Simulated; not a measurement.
How long does CCSD(T) take for C2H6AuBrSi?

C2H6AuBrSi (SMILES C[Si+](C)[Au-][Br]) has 11 atoms, and is taken here as neutral and with spin multiplicity 1. A run at the CCSD(T)/def2-SVP level (140 basis functions) needed 87 s, on 2 threads of an Arm Neoverse V1.

Neighbour distances: Au–Br 2.45 Å, Au–Si 2.26 Å, Si–C 1.87 Å, C–H 1.10 to 1.11 Å. Single points, run with an electronic-structure code. Settings: core potential. Each run used 2 threads of an Arm Neoverse V1.

Method   Basis                       Energy (hartree)  Correlation energy (hartree)  Wall time  Notes
MP2      def2-TZVPP (292 functions)  −3076.86891       −1.38492                      14 s       16 frozen orbitals
CCSD(T)  def2-SVP (140 functions)    −3075.99271       −1.02769                      87 s       16 frozen orbitals

No cost ratio is given, since the runs differ in settings.

The CCSD(T)/def2-SVP run was launched with:
    dft run input.yaml --threads 2 --pin off --max-ram 4350MiB --events-out events.jsonl --progress --plain --runs-dir runs

Each time is the wall time of a single run on a shared host, where other jobs can slow it. The times of the program are those of a development build of December 2026. Unless noted, its times include a search for a lower state from other starts. The results hold for the settings shown, and need not be converged.
